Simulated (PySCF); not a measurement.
# How long does PBE0 take for C4H5NS?

C4H5NS (SMILES CC(=S)CC#N) has 11 atoms, and is taken here as neutral and with spin multiplicity 1. A TDDFT calculation at the PBE0/def2-SVPD level (167 basis functions) finished in 17 s in PySCF, on 1 thread of an Arm Neoverse V2.

Neighbour distances: C–S 1.62 Å, C–N 1.14 Å, C–C 1.44 to 1.51 Å, C–H 1.09 to 1.10 Å. TDDFT calculations with polarisability, run with PySCF 2.14.0 (with in-house routines). Settings: def2-SVPD (167 functions); density fitting. Hardware for each run: 1 thread of an Arm Neoverse V2.

| Method | Lowest singlet excitation (eV) | HOMO–LUMO gap (eV) | Wall time | Notes |
| --- | --- | --- | --- | --- |
| PBE | 2.37 | 2.16 | 19 s | 6 singlets |
| PBE0 | 2.51 | 4.30 | 17 s | 6 singlets and 2 triplets |

No cost ratio is given, since the runs differ in settings.

Each time is the wall time of a single run on a host shared with other jobs, which makes it rough. Results belong to these settings; their convergence is not shown here.
